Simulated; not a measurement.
# Al3Cl3: results and run times by method

Al3Cl3 has 6 atoms, and is taken here as neutral and with spin multiplicity 1. A run at the CCSD(T)/def2-TZVPP level (252 basis functions) took 2.1 min, on 4 threads of an Arm Neoverse V2, building on an earlier run. Every run below took under five minutes.

Neighbour distances: Al–Cl 2.12 to 2.15 Å, Al–Al 2.58 to 2.72 Å. Single points, computed with an electronic-structure code. Settings: no search from other starts. Each run used 4 threads of an Arm Neoverse V2.

| Method | Basis | Energy (hartree) | Correlation energy (hartree) | HOMO–LUMO gap (eV) | Dipole (D) | Wall time | Notes |
| --- | --- | --- | --- | --- | --- | --- | --- |
| PBE-D4 | def2-TZVP (222 functions) | −2107.18972 | – | 2.03 | 0.74 | 3.1 s | started from an earlier run; also forces |
| B97M-V | def2-TZVP (222 functions) | −2107.61116 | – | 2.27 | – | 11 s | started from an earlier run |
| r²SCAN-D4 | def2-TZVP (222 functions) | −2107.97297 | – | 2.21 | – | 6.5 s | started from an earlier run |
| HF | STO-3G (54 functions) | −2080.97777 | – | 10.07 | – | 0.20 s |  |
| PBE0-D4 | def2-TZVP (222 functions) | −2107.35644 | – | 3.43 | – | 5.5 s | started from an earlier run |
| r²SCAN0-D4 | def2-TZVP (222 functions) | −2107.94526 | – | 3.52 | – | 8.5 s | started from an earlier run |
| PBE-QIDH | def2-TZVP (222 functions) | −2106.81933 | – | – | – | 8.0 s | 30 frozen orbitals; started from an earlier run |
| MP2 | def2-TZVP (222 functions) | −2105.24309 | −0.75618 | – | – | 3.8 s | 30 frozen orbitals; started from an earlier run |
| CCSD(T) | def2-TZVPP (252 functions) | −2105.36149 | −0.87407 | – | – | 2.1 min | 30 frozen orbitals; started from an earlier run |

No ratio to PBE-D4/def2-TZVP is drawn for the higher levels, since the runs differ in settings.

The CCSD(T)/def2-TZVPP run was launched with `dft run in.yaml --threads 4 --pin off --events-out ev --progress --plain --max-ram 4787MiB`.

Each time is the wall time of a single run on a shared host, where other jobs can slow it. The program was a development build of December 2026, and later builds may differ in speed. The results hold for the settings shown, and need not be converged.
